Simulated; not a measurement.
# Timings for GaBSi2H3F: HF and r²SCAN

GaBSi2H3F has 8 atoms, and is taken here as neutral and with spin multiplicity 1. A run at the r²SCAN-D4/def2-SVP level (111 basis functions) needed 1.4 s, on 2 threads of an Intel Xeon 6975P-C (Granite Rapids). Every run below took under ten seconds.

Neighbour distances include: Ga–Si 2.63 Å, Ga–F 1.96 Å, B–Si 1.82 to 1.97 Å, Si–H 1.47 to 1.59 Å. Single points, run with an electronic-structure code. Each one ran with 2 threads of an Intel Xeon 6975P-C (Granite Rapids).

| Method | Basis | Energy (hartree) | HOMO–LUMO gap (eV) | Wall time | Notes |
| --- | --- | --- | --- | --- | --- |
| r²SCAN-D4 | def2-SVP (111 functions) | −2629.58467 | 0.71 | 1.4 s | no search from other starts |
| HF | STO-3G (49 functions) | −2595.94716 | – | 0.86 s |  |

No ratio is drawn from the two times, since the runs differ in settings.

The r²SCAN-D4/def2-SVP run was launched with `dft run input.yaml --threads 2 --pin off --max-ram 4350MiB --events-out events.jsonl --progress --plain --runs-dir runs`.

Times are wall-clock times, each measured once on a host shared with other jobs, which makes it rough. The program was a development build of December 2026, and later builds may differ in speed. Unless noted, its times include a search for a lower state from other starts. Results belong to these settings; their convergence is not shown here.
